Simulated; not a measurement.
# MgBr2: results and run times by method

MgBr2 has 3 atoms, and is taken here with a charge of −1 and with spin multiplicity 2. A run at the CCSD(T)/def2-SVPD level (103 basis functions) needed 10 s, on 4 threads of an Arm Neoverse V1, building on an earlier run. Every run below took under a minute.

Neighbour distances: Mg–Br 2.48 Å. Single points, computed with an electronic-structure code. Settings: unrestricted; no search from other starts; started from an earlier run. Hardware for each run: 4 threads of an Arm Neoverse V1.

| Method | Basis | Energy (hartree) | Correlation energy (hartree) | Wall time | Notes |
| --- | --- | --- | --- | --- | --- |
| PBE-D4 | def2-TZVPD (149 functions) | −5347.69313 | – | 2.4 s | also forces |
| revPBE-D4 | def2-TZVPD (149 functions) | −5348.10504 | – | 2.1 s |  |
| r²SCAN-D4 | def2-TZVPD (149 functions) | −5348.53927 | – | 6.5 s |  |
| HSE06-D4 | def2-TZVPD (149 functions) | −5347.89698 | – | 3.3 s |  |
| LC-ωPBE | def2-TZVPD (149 functions) | −5347.80670 | – | 2.8 s |  |
| PBE0-D4 | def2-TZVPD (149 functions) | −5347.89373 | – | 3.5 s |  |
| B2PLYP | def2-TZVPD (149 functions) | −5347.76058 | – | 4.3 s | 19 frozen orbitals |
| MP2 | def2-TZVPD (149 functions) | −5345.39357 | −0.74307 | 2.0 s | 19 frozen orbitals |
| RPA@PBE | def2-TZVPD (149 functions) | −5345.72663 | −1.11358 | 3.1 s | 19 frozen orbitals |
| CCSD(T) | def2-SVPD (103 functions) | −5344.47937 | −0.52479 | 10 s | 19 frozen orbitals |

No ratio to PBE-D4/def2-TZVPD is drawn for the higher levels, since the runs differ in settings. The highest filled level lies above zero in at least one run, where the extra charge is then held only by the finite basis.

The CCSD(T)/def2-SVPD run was launched with `dft run in.yaml --threads 4 --pin off --events-out ev --progress --plain --max-ram 3916MiB`.

Times are wall-clock times, each measured once on a host shared with other jobs, which makes it rough. The times of the program are those of a development build of December 2026. Results belong to these settings; their convergence is not shown here.
